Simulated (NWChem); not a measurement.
# C2H6BS at 2 levels of theory: results, times and hardware

C2H6BS (SMILES [CH2]B(C)S) has 10 atoms, and is taken here as neutral and with spin multiplicity 2. A run at the B3LYP/6-31G* level (76 basis functions) needed 55 s in NWChem, on 1 thread of an Intel Xeon 6975P-C (Granite Rapids).

Neighbour distances: B–S 1.80 Å, B–C 1.53 to 1.57 Å, S–H 1.34 Å, C–H 1.09 to 1.10 Å. Single points with forces, computed with NWChem 7.3.0. Settings: unrestricted. Each run used 1 thread of an Intel Xeon 6975P-C (Granite Rapids).

| Method | Basis | Energy (hartree) | Dipole (D) | Wall time | Notes |
| --- | --- | --- | --- | --- | --- |
| HF | 3-21G (52 functions) | −498.90414 | – | 3.3 s |  |
| B3LYP | 6-31G* (76 functions) | −502.85582 | 1.17 | 55 s | Cartesian functions |

No cost ratio is given, since the runs differ in settings.

The B3LYP/6-31G* run was launched with `python run.py`.

Each time is the wall time of a single run on a host shared with other jobs, which makes it rough. Results belong to these settings; their convergence is not shown here.
